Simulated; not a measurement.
How long does CCSD(T) take for Ca2Si?

Ca2Si has 3 atoms, and is taken here with a charge of −1 and with spin multiplicity 4, which need not be its ground state. A run at the CCSD(T)/def2-TZVPPD level (120 basis functions) took 11 s, on 4 threads of an Arm Neoverse V1, building on an earlier run.

Neighbour distances: Ca–Si 2.92 Å. Single points, run with an electronic-structure code. Settings: unrestricted; no search from other starts. Hardware for each run: 4 threads of an Arm Neoverse V1.

Method        Basis                        Energy (hartree)  Correlation energy (hartree)  Wall time  Notes
PBE-D4        def2-TZVPD (115 functions)   −1644.04821       –                             2.1 s      started from an earlier run
r²SCAN-D4     def2-TZVPD (115 functions)   −1644.52121       –                             7.0 s      started from an earlier run
HF            STO-3G (35 functions)        −1625.38422       –                             0.20 s
CAM-B3LYP-D4  def2-TZVPD (115 functions)   −1644.67946       –                             3.5 s      started from an earlier run
HSE06-D4      def2-TZVPD (115 functions)   −1644.13749       –                             3.0 s      started from an earlier run
ωB97M-V       def2-TZVPD (115 functions)   −1644.53382       –                             13 s       started from an earlier run
B2PLYP        def2-TZVPD (115 functions)   −1644.19911       –                             4.1 s      15 frozen orbitals; started from an earlier run
MP2           def2-TZVPD (115 functions)   −1642.91236       −0.48255                      1.8 s      15 frozen orbitals; started from an earlier run
RPA@PBE       def2-TZVPD (115 functions)   −1643.23365       −0.85710                      3.1 s      15 frozen orbitals; started from an earlier run
CCSD(T)       def2-TZVPPD (120 functions)  −1642.99662       −0.56677                      11 s       15 frozen orbitals; started from an earlier run

No ratio to PBE-D4/def2-TZVPD is drawn for the higher levels, because of different settings or a start from an earlier run. The highest filled level lies above zero in at least one run, where the extra charge is then held only by the finite basis. ⟨S²⟩ of the unrestricted determinant reaches 4.28, against 3.75 for a pure spin state. The T1 diagnostic reaches 0.059, so coupled cluster is less dependable here than usual.

The CCSD(T)/def2-TZVPPD run was launched with:
    dft run in.yaml --threads 4 --pin off --events-out ev --progress --plain --max-ram 3916MiB

Each time is the wall time of a single run on a shared host, where other jobs can slow it. The program was a development build of December 2026, and later builds may differ in speed. The results hold for the settings shown, and need not be converged.
